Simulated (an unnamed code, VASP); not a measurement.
# What PBE and r²SCAN cost for CuOCl

The system is a crystal of composition CuOCl. A run at the r²SCAN level (12 atoms, 3×5×3 shifted k mesh) needed 47 min in VASP, with 1 MPI rank on an AMD EPYC (Zen 5).

Starting cell: 6 atoms, space group Pmmn, edges of 3.767, 3.289 and 7.883 Å, angles of 90°, 16.28 Å³ per atom. Relaxation of the atoms, run with the unnamed code. Further output: DOS, Bader charges, populations and fields on a grid. Settings: plane waves to 420 eV with fully relativistic PAW; a 5×6×3 k mesh; noncollinear spin; started from an earlier run; PBE+SOC. Result: no gap.

Another cell: 12 atoms, space group Pmmn, edges of 8.887, 3.383 and 8.887 Å, angles of 90°, 129.5° and 90°, 17.19 Å³ per atom. Single point with forces, stress and populations, run with VASP 6.6.1. Settings: plane waves to 660 eV with PAW (Cl, Cu, O); a 3×5×3 shifted k mesh; spin-polarised. r²SCAN took 47 min with 1 MPI rank on an AMD EPYC (Zen 5). Result: gap 0.41 eV, pressure −7.6 GPa, largest force 1.126 eV/Å.

The forces show that the atoms are well away from equilibrium. The time of r²SCAN includes a first step with PBE, which took 14 min.

Each step of the r²SCAN run was launched with `mpirun -np 1 vasp_std > vasp.out`.

Times are wall-clock times, each measured once on a shared host, where other jobs can slow it. Gaps are read on the k mesh, which can miss the band edges. Some runs may not have reached the lowest state. Results belong to these settings; their convergence is not shown here.
